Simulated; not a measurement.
# GaSiH5SeO: results and run times by method

GaSiH5SeO (SMILES [OH][GaH][SiH2][SeH]) has 9 atoms, and is taken here as neutral and with spin multiplicity 1. A run at the CCSD(T)/def2-TZVPP level (239 basis functions) finished in 2.7 min, on 4 threads of an AMD EPYC 7B13 (Zen 3). Every run below took under five minutes.

Neighbour distances include: Si–Se 2.30 Å, Ga–Si 2.40 Å, Ga–O 1.79 Å, Se–H 1.47 Å. Single points, computed with an electronic-structure code. Each run used 4 threads of an AMD EPYC 7B13 (Zen 3).

| Method | Basis | Energy (hartree) | Correlation energy (hartree) | HOMO–LUMO gap (eV) | Dipole (D) | Wall time | Notes |
| --- | --- | --- | --- | --- | --- | --- | --- |
| LDA | def2-TZVPP (239 functions) | −4686.04971 | – | 3.29 | – | 1.2 s |  |
| revPBE-D4 | def2-TZVPP (239 functions) | −4693.82508 | – | 3.49 | – | 2.0 s |  |
| B97M-V | def2-TZVPP (239 functions) | −4693.32576 | – | 3.81 | – | 8.0 s |  |
| r²SCAN-D4 | def2-TZVPP (239 functions) | −4694.14652 | – | 3.85 | 1.72 | 3.8 s | also forces |
| HSE06-D4 | def2-TZVPP (239 functions) | −4693.48678 | – | 4.49 | – | 3.7 s |  |
| PBE0-D4 | def2-TZVPP (239 functions) | −4693.49489 | – | 5.25 | – | 3.3 s |  |
| r²SCAN0-D4 | def2-TZVPP (239 functions) | −4694.09671 | – | 5.51 | – | 4.9 s |  |
| PBE-QIDH | def2-TZVPP (239 functions) | −4692.73887 | – | – | – | 5.5 s | 24 frozen orbitals |
| MP2 | def2-QZVPP (455 functions) | −4691.45148 | −1.45164 | – | – | 21 s | 24 frozen orbitals |
| RPA@PBE | def2-TZVPP (239 functions) | −4691.21079 | −1.39175 | – | – | 4.3 s | 24 frozen orbitals |
| CCSD(T) | def2-TZVPP (239 functions) | −4690.83170 | −0.93234 | – | – | 2.7 min | 24 frozen orbitals |

With matching settings and hardware, PBE-QIDH/def2-TZVPP took about 4.4 times as long as LDA/def2-TZVPP, RPA@PBE/def2-TZVPP about 3.4 times and CCSD(T)/def2-TZVPP about 130 times. No ratio to LDA/def2-TZVPP is drawn for r²SCAN-D4/def2-TZVPP or MP2/def2-QZVPP, since the runs differ in settings.

The CCSD(T)/def2-TZVPP run was launched with `dft run in.yaml --threads 4 --pin off --events-out ev --progress --plain --max-ram 10444MiB`.

Each time is the wall time of a single run on a host shared with other jobs, which makes it rough. The program was a development build of December 2026, and later builds may differ in speed. Unless noted, its times include a search for a lower state from other starts. The results hold for the settings shown, and need not be converged.
